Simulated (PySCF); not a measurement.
# What TPSS and CAM-B3LYP cost for C5H7NdO2

C5H7NdO2 has 15 atoms, and is taken here as neutral and with spin multiplicity 1. A run at the CAM-B3LYP level (166 basis functions) finished in 41 s in PySCF, on 4 threads of an Intel Xeon at 2.5 GHz (Skylake/Cascade Lake), building on an earlier run.

Neighbour distances include: Nd–O 2.10 Å, Nd–C 2.77 to 2.78 Å, C–C 1.41 to 1.42 Å, O–H 0.96 Å. Single points with forces, run with PySCF 2.14.0. Settings: Nd lcecp-1-SVP with ECP49, C def2-SVP, H def2-SVP, O def2-SVP (166 functions); density fitting; 3 f electrons in the core, outside the multiplicity; started from an earlier run. Each one ran with 4 threads of an Intel Xeon at 2.5 GHz (Skylake/Cascade Lake).

| Method | Energy (hartree) | HOMO–LUMO gap (eV) | Dipole (D) | Wall time |
| --- | --- | --- | --- | --- |
| TPSS | −379.07948 | 3.66 | 1.09 | 48 s |
| CAM-B3LYP | −378.81479 | 7.12 | 1.06 | 41 s |

No ratio is drawn from the two times, because of a start from an earlier run.

The CAM-B3LYP run was launched with `OMP_NUM_THREADS=4 python run.py`.

Each time is the wall time of a single run on a shared host, where other jobs can slow it. Results belong to these settings; their convergence is not shown here.
